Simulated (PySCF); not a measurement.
# How long does PBE0 take for C6H11ClOSi?

C6H11ClOSi (SMILES CC1(C(=O)Cl)CC([SiH3])C1) has 20 atoms, and is taken here as neutral and with spin multiplicity 1. An NMR calculation at the PBE0/pcSseg-1 level (222 basis functions) took 38 s in PySCF, on 1 thread of an Arm Neoverse V2. Every run below took under a minute.

Neighbour distances include: C–Cl 1.80 Å, Si–C 1.88 Å, C–O 1.18 Å, C–C 1.51 to 1.56 Å. NMR calculations, computed with PySCF 2.14.0 (with in-house routines). Settings: pcSseg-1 (222 functions); density fitting. Hardware for each run: 1 thread of an Arm Neoverse V2.
- PBE0 (continuum solvent, cyclohexane): 38 s; mean C shielding 127.3 ppm, mean H shielding 28.80 ppm, HOMO–LUMO gap 7.21 eV
- mPW1PW91: 38 s; mean C shielding 126.8 ppm, mean H shielding 28.89 ppm, HOMO–LUMO gap 7.28 eV

No cost ratio is given, since the runs differ in settings.

Times are wall-clock times, each measured once on a host shared with other jobs, which makes it rough. The results hold for the settings shown, and need not be converged.
